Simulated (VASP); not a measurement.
# Timings for YbOs5: RPBE and r²SCAN

The system is a crystal of composition YbOs5. A run at the r²SCAN level (6 atoms, 6×6×6 k mesh) finished in 34 min in VASP, with 1 MPI rank on an Intel Xeon.

Cell: 6 atoms, space group P6/mmm, edges of 4.987, 4.987 and 3.984 Å, angles of 90°, 90° and 60°, 14.30 Å³ per atom. Single points with forces and stress, run with VASP 6.6.1. Settings: no spin polarisation.
- RPBE-D4 (plane waves to 600 eV with PAW (Os, Yb); 4×4×5 mesh): 2.8 min with 1 MPI rank on an Intel Xeon 6975P-C (Granite Rapids); no gap, pressure 69.2 GPa
- r²SCAN (plane waves to 800 eV with PAW (Os, Yb); 6×6×6 mesh; also fields on a grid): 34 min with 1 MPI rank on an Intel Xeon; no gap, pressure 74.4 GPa

No ratio is drawn from the two times, since the runs differ in hardware and settings. The time of r²SCAN includes a first step with PBE, which took 19 min.

Each step of the r²SCAN run was launched with `mpirun -np 1 vasp_std > vasp.out`.

Each time is the wall time of a single run on a host shared with other jobs, which makes it rough. The results hold for the settings shown, and need not be converged.
